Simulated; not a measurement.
# Ca3Te2: results and run times by method

Ca3Te2 has 5 atoms, and is taken here as neutral and with spin multiplicity 1. A run at the CCSD(T)/def2-SVP level (124 basis functions) took 24 s, on 4 threads of an Arm Neoverse V2, building on an earlier run. Every run below took under a minute.

Neighbour distances: Ca–Te 2.84 to 3.08 Å, Ca–Ca 3.51 to 3.64 Å. Single points, run with an electronic-structure code. Settings: no search from other starts; core potential; started from an earlier run. Hardware for each run: 4 threads of an Arm Neoverse V2.

| Method | Basis | Energy (hartree) | Correlation energy (hartree) | HOMO–LUMO gap (eV) | Dipole (D) | Wall time | Notes |
| --- | --- | --- | --- | --- | --- | --- | --- |
| PBE-D4 | def2-TZVP (208 functions) | −2568.34532 | – | 0.94 | 3.71 | 4.3 s | also forces |
| revPBE-D4 | def2-TZVP (208 functions) | −2568.80155 | – | 0.95 | – | 3.9 s |  |
| r²SCAN-D4 | def2-TZVP (208 functions) | −2569.11887 | – | 1.32 | – | 8.5 s |  |
| CAM-B3LYP-D4 | def2-TZVP (208 functions) | −2569.08990 | – | 3.29 | – | 7.5 s |  |
| PBE0-D4 | def2-TZVP (208 functions) | −2568.51852 | – | 1.96 | – | 7.5 s |  |
| PBE-QIDH | def2-TZVP (208 functions) | −2567.88371 | – | – | – | 10 s | 23 frozen orbitals |
| MP2 | def2-TZVP (208 functions) | −2566.03591 | −1.53234 | – | – | 6.5 s | 23 frozen orbitals |
| CCSD(T) | def2-SVP (124 functions) | −2564.89377 | −0.66376 | – | – | 24 s | 23 frozen orbitals |

No ratio to PBE-D4/def2-TZVP is drawn for the higher levels, since the runs differ in settings.

The CCSD(T)/def2-SVP run was launched with `dft run in.yaml --threads 4 --pin off --events-out ev --progress --plain --max-ram 4787MiB`.

Each time is the wall time of a single run on a shared host, where other jobs can slow it. The times of the program are those of a development build of December 2026. Results belong to these settings; their convergence is not shown here.
